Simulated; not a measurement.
What HF and r²SCAN cost for C2H9NO2Si2

C2H9NO2Si2 (SMILES CN(C=O)[SiH2]O[SiH3]) has 16 atoms, and is taken here as neutral and with spin multiplicity 1. A run at the r²SCAN-D4/def2-SVP level (151 basis functions) finished in 1.9 s, on 4 threads of an Arm Neoverse V1. Every run below took under ten seconds.

Neighbour distances include: Si–O 1.62 Å, Si–N 1.77 Å, C–O 1.22 Å, C–N 1.33 to 1.44 Å. Single points, run with an electronic-structure code. Hardware for each run: 4 threads of an Arm Neoverse V1.

Method     Basis                     Energy (hartree)  Wall time  Notes
r²SCAN-D4  def2-SVP (151 functions)  −865.30686        1.9 s      no search from other starts
HF         STO-3G (52 functions)     −852.72088        0.22 s

No ratio is drawn from the two times, since the runs differ in settings.

The r²SCAN-D4/def2-SVP run was launched with:
    dft run input.yaml --threads 4 --pin off --max-ram 7830MiB --events-out events.jsonl --progress --plain --runs-dir runs

Each time is the wall time of a single run on a shared host, where other jobs can slow it. The program was a development build of December 2026, and later builds may differ in speed. Unless noted, its times include a search for a lower state from other starts. Results belong to these settings; their convergence is not shown here.
